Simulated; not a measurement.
# How long does HSE06 take for MgZn7Si8P16?

The system is a periodic cell of composition MgZn7Si8P16. A run at the HSE06 level (64 atoms, 1×1×1 k mesh) finished in 3.9 min, on 7 threads of an Arm Neoverse V2. Every run below took under five minutes.

Starting cell: 64 atoms, space group P1, edges of 10.796, 10.796 and 10.402 Å, angles of 90°, 18.94 Å³ per atom. Relaxation of the atoms and part of the cell, computed with an electronic-structure code. Further output: populations. Settings: plane waves to 420 eV with PAW; a 1×1×1 shifted k mesh; no spin polarisation; symmetry off. PBEsol took 77 s on 7 threads of an Arm Neoverse V2. Result: relaxed volume 18.96 Å³/atom, gap 1.81 eV.

Another cell: 64 atoms, edges of 10.778, 10.780 and 10.442 Å, angles of 90°, 18.96 Å³ per atom. Single point with forces, populations and analysis of states, computed with an electronic-structure code. Settings: plane waves to 420 eV with PAW; a 1×1×1 k mesh; no spin polarisation. HSE06 took 3.9 min on 7 threads of an Arm Neoverse V2. Result: gap 1.97 eV, largest force 0.501 eV/Å.

The forces show that the atoms are well away from equilibrium.

The HSE06 run was launched with `dft run in.yaml --threads 7 --pin off --max-ram 13300MiB --runs-dir r --events-out ev --progress --plain`.

Times are wall-clock times, each measured once on a shared host, where other jobs can slow it. The times of the program are those of a development build of December 2026. Gaps are read on the k mesh, which can miss the band edges. The results hold for the settings shown, and need not be converged.
